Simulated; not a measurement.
# CH4GeO2: results and run times by method

CH4GeO2 has 8 atoms, and is taken here as neutral and with spin multiplicity 1. A run at the CCSD(T)/def2-TZVPP level (197 basis functions) needed 99 s, on 2 threads of an Arm Neoverse V2. Every run below took under five minutes.

Neighbour distances include: Ge–O 1.80 Å, Ge–C 2.28 Å, C–O 1.42 Å, Ge–H 1.54 Å. Single points, run with an electronic-structure code. Each one ran with 2 threads of an Arm Neoverse V2.

| Method | Basis | Energy (hartree) | Correlation energy (hartree) | HOMO–LUMO gap (eV) | Dipole (D) | Wall time | Notes |
| --- | --- | --- | --- | --- | --- | --- | --- |
| LDA | def2-TZVPP (197 functions) | −2263.43628 | – | 4.02 | – | 1.1 s |  |
| revPBE-D4 | def2-TZVPP (197 functions) | −2267.83302 | – | 4.31 | – | 1.9 s |  |
| B97M-V | def2-TZVPP (197 functions) | −2267.60650 | – | 4.87 | – | 10 s |  |
| r²SCAN-D4 | def2-TZVPP (197 functions) | −2267.93419 | – | 4.84 | 1.51 | 4.9 s | also forces |
| CAM-B3LYP-D4 | def2-TZVPP (197 functions) | −2268.09540 | – | 9.07 | – | 3.3 s |  |
| HSE06-D4 | def2-TZVPP (197 functions) | −2267.56434 | – | 5.86 | – | 3.2 s |  |
| PBE0-D4 | def2-TZVPP (197 functions) | −2267.57287 | – | 6.64 | – | 2.8 s |  |
| PBE-QIDH | def2-TZVPP (197 functions) | −2267.21768 | – | – | – | 5.5 s | 12 frozen orbitals |
| MP2 | def2-QZVPP (380 functions) | −2266.61964 | −1.20003 | – | – | 21 s | 12 frozen orbitals |
| RPA@PBE | def2-TZVPP (197 functions) | −2266.68068 | −1.38150 | – | – | 5.0 s | 12 frozen orbitals |
| CCSD(T) | def2-TZVPP (197 functions) | −2266.30421 | −0.93601 | – | – | 99 s | 12 frozen orbitals |

With matching settings and hardware, PBE-QIDH/def2-TZVPP took about 4.8 times as long as LDA/def2-TZVPP, RPA@PBE/def2-TZVPP about 4.3 times and CCSD(T)/def2-TZVPP about 86 times. No ratio to LDA/def2-TZVPP is drawn for r²SCAN-D4/def2-TZVPP or MP2/def2-QZVPP, since the runs differ in settings.

The CCSD(T)/def2-TZVPP run was launched with `dft run in.yaml --threads 2 --pin off --events-out ev --progress --plain --max-ram 4352MiB`.

Each time is the wall time of a single run on a shared host, where other jobs can slow it. The program was a development build of December 2026, and later builds may differ in speed. Unless noted, its times include a search for a lower state from other starts. Results belong to these settings; their convergence is not shown here.
